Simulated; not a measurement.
MgGa63O96: results and run times by method

The system is a supercell of composition MgGa63O96. A run at the r²SCAN level (160 atoms, 1×1×1 k mesh) needed 9.5 s, on one NVIDIA H100 GPU and 4 threads of an AMD EPYC 7R13 (Zen 3). Every run below took under five minutes.

Cell: 160 atoms, edges of 12.456, 12.333 and 11.754 Å, angles of 90°, 103.7° and 90°, 10.96 Å³ per atom. Single points with forces, computed with an electronic-structure code. Settings: spin-polarised; total moment held. Each run used one NVIDIA H100 GPU and 4 threads of an AMD EPYC 7R13 (Zen 3).

Method  Basis                         k mesh         Gap (eV)  Largest force (eV/Å)  Net moment (μB)  Wall time  Notes
PBE     PAW (an earlier set), 420 eV  2×2×2 shifted  0.06      0.060                 1.00             86 s       started from an earlier run; also populations, field gradients and analysis of states
r²SCAN  PAW (an earlier set), 500 eV  1×1×1          0.09      0.278                 1.00             9.5 s

No ratio is drawn from the two times, since the runs differ in settings.

Each time is the wall time of a single run on a shared host, where other jobs can slow it. Other jobs may have used the GPU too. The times of the program are those of a development build of December 2026. With spin, its times can include a search for a lower state. Gaps lie between the cell's highest filled and lowest empty level on the k mesh. The results hold for the settings shown, and need not be converged.
